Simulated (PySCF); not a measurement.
# C3H9Tl at 4 levels of theory: results, times and hardware

C3H9Tl has 13 atoms, and is taken here as neutral and with spin multiplicity 1. A run at the PBE0 level (113 basis functions) finished in 8.7 s in PySCF, on 2 threads of an Intel Xeon 6975P-C (Granite Rapids), building on an earlier run. Every run below took under a minute.

Neighbour distances: Tl–C 2.26 Å, C–H 1.11 Å. Single points with forces, computed with PySCF 2.14.0. Settings: Tl def2-SVP with ECP60, C def2-SVP, H def2-SVP (113 functions); density fitting; started from an earlier run. Each one ran with 2 threads of an Intel Xeon 6975P-C (Granite Rapids).

| Method | Energy (hartree) | HOMO–LUMO gap (eV) | Dipole (D) | Wall time |
| --- | --- | --- | --- | --- |
| revPBE | −292.14115 | 4.08 | 0.02 | 9.2 s |
| TPSS | −292.08070 | 4.20 | 0.02 | 15 s |
| r²SCAN | −292.09226 | 4.52 | 0.03 | 15 s |
| PBE0 | −291.94139 | 5.84 | 0.02 | 8.7 s |

No ratio to revPBE is drawn for TPSS, r²SCAN or PBE0, because of a start from an earlier run.

The PBE0 run was launched with `OMP_NUM_THREADS=2 python run.py`.

Times are wall-clock times, each measured once on a shared host, where other jobs can slow it. The results hold for the settings shown, and need not be converged.
